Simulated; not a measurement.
Timings for SiPF: PBE, CCSD(T) and more

SiPF has 3 atoms, and is taken here as neutral and with spin multiplicity 1. A run at the CCSD(T)/def2-QZVPP level (197 basis functions) took 45 s, on 1 thread of an Arm Neoverse V1. Every run below took under five minutes.

Neighbour distances: Si–P 2.22 Å, P–F 1.61 Å. Single points, computed with an electronic-structure code.

Method    Basis                       Energy (hartree)  Correlation energy (hartree)  Wall time  Hardware                         Notes
BLYP      def2-QZVPP (197 functions)  −730.72858        –                             40 s       1 thread, Arm Neoverse V1        unrestricted
PBE       def2-QZVPP (197 functions)  −730.32477        –                             65 s       1 thread, Arm Neoverse V1        unrestricted
B97M-V    def2-QZVPP (197 functions)  −730.51298        –                             2.3 min    1 thread, Arm Neoverse V1        unrestricted
r²SCAN    def2-QZVPP (197 functions)  −730.61543        –                             3.4 min    1 thread, Arm Neoverse V1        unrestricted
HF        def2-QZVPP (197 functions)  −729.14002        –                             67 s       1 thread, Arm Neoverse V1        unrestricted
B3LYP     def2-QZVPP (197 functions)  −730.75374        –                             27 s       1 thread, Arm Neoverse V1        unrestricted
PBE0      def2-QZVPP (197 functions)  −730.36348        –                             73 s       1 thread, Arm Neoverse V1        unrestricted
ωB97M-V   def2-QZVPP (197 functions)  −730.65386        –                             82 s       1 thread, Arm Neoverse V1        unrestricted
B2PLYP    def2-QZVPP (197 functions)  −730.42894        –                             92 s       1 thread, Arm Neoverse V1        11 frozen orbitals; unrestricted
MP2       STO-3G (23 functions)       −720.49784        −0.05636                      7.0 s      1 thread, Intel Xeon at 2.5 GHz  11 frozen orbitals; unrestricted
RPA@PBE   cc-pVDZ (50 functions)      −729.60845        −0.60397                      61 s       1 thread, Intel Xeon at 2.5 GHz  11 frozen orbitals; unrestricted
CCSD(T)   def2-QZVPP (197 functions)  −729.69593        −0.56840                      45 s       1 thread, Arm Neoverse V1        11 frozen orbitals
CCSDT(Q)  cc-pVDZ (50 functions)      −729.45497        −0.41731                      58 s       1 thread, Intel Xeon at 2.5 GHz  11 frozen orbitals

No ratio to PBE/def2-QZVPP is drawn for the higher levels, because of different hardware or settings or searches for a lower state. ⟨S²⟩ of the unrestricted determinant reaches 0.99, against 0.00 for a pure spin state. A busy host probably lengthened the runs of MP2/STO-3G and RPA@PBE/cc-pVDZ.

The CCSD(T)/def2-QZVPP run was launched with:
    dft run in.yaml --threads 1 --pin off --events-out ev --progress --plain --max-ram 2393MiB

Each time is the wall time of a single run on a shared host, where other jobs can slow it. The times of the program are those of a development build of December 2026. Unless noted, its times include a search for a lower state from other starts. Results belong to these settings; their convergence is not shown here.
